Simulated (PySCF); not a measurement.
# C5H8AsN at 2 levels of theory: results, times and hardware

C5H8AsN (SMILES N#CC1CCC[AsH]1) has 15 atoms, and is taken here as neutral and with spin multiplicity 1. An NMR calculation at the PBE0/pcSseg-1 level (183 basis functions) needed 24 s in PySCF, on 1 thread of an Arm Neoverse V1.

Neighbour distances include: C–As 2.00 to 2.02 Å, C–N 1.15 Å, C–C 1.43 to 1.53 Å, As–H 1.52 Å. NMR calculations, run with PySCF 2.14.0 (with in-house routines). Settings: density fitting. Each run used 1 thread of an Arm Neoverse V1.
- PBE0 (pcSseg-1, 183 functions): 24 s; mean C shielding 137.0 ppm, mean H shielding 29.30 ppm, HOMO–LUMO gap 7.35 eV
- ωB97X-D (aug-cc-pVDZ, 246 functions; also field gradients): 58 s; mean C shielding 150.2 ppm, mean H shielding 29.49 ppm, HOMO–LUMO gap 10.03 eV

No cost ratio is given, since the runs differ in settings.

Times are wall-clock times, each measured once on a shared host, where other jobs can slow it. The results hold for the settings shown, and need not be converged.
